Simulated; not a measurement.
# SnSiF2: results and run times by method

SnSiF2 (SMILES F[Si]#[Sn][F]) has 4 atoms, and is taken here as neutral and with spin multiplicity 3, which need not be its ground state. A run at the CCSD(T)/def2-TZVPP level (154 basis functions) needed 4.3 min, on 1 thread of an AMD EPYC 9R45 (Zen 5). Every run below took under five minutes.

Neighbour distances: Sn–Si 2.56 Å, Sn–F 2.07 Å, Si–F 1.68 Å. Single points, computed with an electronic-structure code. Settings: unrestricted. Each one ran with 1 thread of an AMD EPYC 9R45 (Zen 5).

| Method | Basis | Energy (hartree) | Wall time | Notes |
| --- | --- | --- | --- | --- |
| r²SCAN-D4 | def2-SVP (72 functions) | −703.22284 | 1.4 s | no search from other starts; core potential |
| HF | STO-3G (46 functions) | −6444.89205 | 2.2 s |  |

No ratio is drawn from the two times, since the runs differ in settings.

Another geometry was used too. Neighbour distances: Sn–Si 2.70 Å, Sn–F 1.97 Å, Si–F 1.65 Å. Single point, computed with an electronic-structure code. Settings: def2-TZVPP (154 functions); unrestricted; core potential. CCSD(T) (11 frozen orbitals) took 4.3 min on 1 thread of an AMD EPYC 9R45 (Zen 5). Result: energy −702.22890 hartree, correlation energy −0.91758 hartree.

The CCSD(T)/def2-TZVPP run was launched with `dft run input.yaml --threads 1 --pin off --max-ram 2610MiB --events-out events.jsonl --progress --plain --runs-dir runs`.

Each time is the wall time of a single run on a shared host, where other jobs can slow it. The program was a development build of December 2026, and later builds may differ in speed. Unless noted, its times include a search for a lower state from other starts. Results belong to these settings; their convergence is not shown here.
